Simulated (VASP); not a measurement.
# NiTl2Cl6 at 3 levels of theory: results, times and hardware

The system is a crystal of composition NiTl2Cl6. A run at the r²SCAN level (9 atoms, 3×3×3 k mesh) took 8.5 min in VASP, with 1 MPI rank on an Intel Xeon 6975P-C (Granite Rapids). Every run below took under ten minutes.

Cell: 9 atoms, space group Fm-3m, edges of 6.847 Å, angles of 60°, 25.22 Å³ per atom. Single points with forces and stress, run with VASP 6.6.1. Settings: a 3×3×3 k mesh; no spin polarisation.

| Method | Basis | Gap (eV) | Pressure (GPa) | Largest force (eV/Å) | Wall time | Hardware | Notes |
| --- | --- | --- | --- | --- | --- | --- | --- |
| PBE+U | PAW (Cl, Ni, Tl_d), 600 eV | 0.59 | −0.1 | 0.428 | 1.9 min | 1 MPI rank, Intel Xeon 6975P-C (Granite Rapids) | U = 3 eV on Ni |
| revPBE | PAW (Cl, Ni, Tl_d), 520 eV | 0.63 | 1.9 | 0.302 | 2.1 min | 1 MPI rank, Intel Xeon Platinum 8488C (Sapphire Rapids) | also fields on a grid |
| r²SCAN | PAW (Cl, Ni, Tl_d), 660 eV | 0.74 | −1.4 | 0.501 | 8.5 min | 1 MPI rank, Intel Xeon 6975P-C (Granite Rapids) | also fields on a grid |

No ratio to PBE+U is drawn for r²SCAN, since the runs differ in settings. The time of r²SCAN includes a first step with PBE, which took 2.2 min.

Each step of the r²SCAN run was launched with `mpirun -np 1 vasp_std > vasp.out`.

Times are wall-clock times, each measured once on a host shared with other jobs, which makes it rough. Gaps are read on the k mesh, which can miss the band edges. The results hold for the settings shown, and need not be converged.
